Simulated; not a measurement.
# How long does r²SCAN take for RhSb2?

The system is a crystal of composition RhSb2. A relaxation of cell and atoms at the r²SCAN level (12 atoms, 4×4×4 k mesh) finished in 87 s, on 4 threads of an AMD EPYC 9R45 (Zen 5).

Starting cell: 12 atoms, space group P2_1/c, edges of 6.616, 6.560 and 6.686 Å, angles of 90°, 116.8° and 90°, 21.58 Å³ per atom. Relaxations of cell and atoms, computed with an electronic-structure code. Settings: a 4×4×4 k mesh; no spin polarisation.

| Method | Basis | Relaxed volume (Å³/atom) | Gap (eV) | Wall time | Hardware |
| --- | --- | --- | --- | --- | --- |
| PBE | PAW, 420 eV | 22.60 | none | 87 s | 4 threads, Intel Xeon Platinum 8375C (Ice Lake) |
| r²SCAN | PAW (an earlier set), 500 eV | 22.18 | 0.05 | 87 s | 4 threads, AMD EPYC 9R45 (Zen 5) |

No ratio is drawn from the two times, since the runs differ in hardware and settings.

The r²SCAN run was launched with `dft run input.yaml --threads 4 --pin off --max-ram 10240MiB --backend cpu --events-out ev --progress --plain --runs-dir out`.

Each time is the wall time of a single run on a shared host, where other jobs can slow it. The times of the program are those of a development build of December 2026. Gaps are read on the k mesh, which can miss the band edges. The results hold for the settings shown, and need not be converged.
